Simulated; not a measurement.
# C5H4S at 3 levels of theory: results, times and hardware

C5H4S (SMILES C#CC(S)C#C) has 10 atoms, and is taken here as neutral and with spin multiplicity 1. A run at the CCSD(T)/def2-SVP level (108 basis functions) needed 12 s, on 2 threads of an Arm Neoverse V1. Every run below took under a minute.

Neighbour distances: C–S 1.88 Å, C–C 1.22 to 1.46 Å, S–H 1.36 Å, C–H 1.08 to 1.11 Å. Single points, run with an electronic-structure code. Hardware for each run: 2 threads of an Arm Neoverse V1.

| Method | Basis | Energy (hartree) | Correlation energy (hartree) | Wall time | Notes |
| --- | --- | --- | --- | --- | --- |
| MP2 | def2-TZVPP (253 functions) | −590.07342 | −0.94702 | 8.1 s | 10 frozen orbitals |
| CCSD(T) | def2-SVP (108 functions) | −589.62451 | −0.84944 | 12 s | 10 frozen orbitals |

No cost ratio is given, since the runs differ in settings.

Another geometry was used too. Neighbour distances: C–S 1.87 Å, C–C 1.20 to 1.45 Å, S–H 1.33 Å, C–H 1.05 to 1.10 Å. Single point, run with an electronic-structure code. Settings: def2-SVP (108 functions); no search from other starts. r²SCAN-D4 took 2.3 s on 2 threads of an Arm Neoverse V1. Result: energy −590.55058 hartree, HOMO–LUMO gap 4.77 eV.

The CCSD(T)/def2-SVP run was launched with `dft run input.yaml --threads 2 --pin off --max-ram 5220MiB --events-out events.jsonl --progress --plain --runs-dir runs`.

Times are wall-clock times, each measured once on a shared host, where other jobs can slow it. The program was a development build of December 2026, and later builds may differ in speed. Unless noted, its times include a search for a lower state from other starts. Results belong to these settings; their convergence is not shown here.
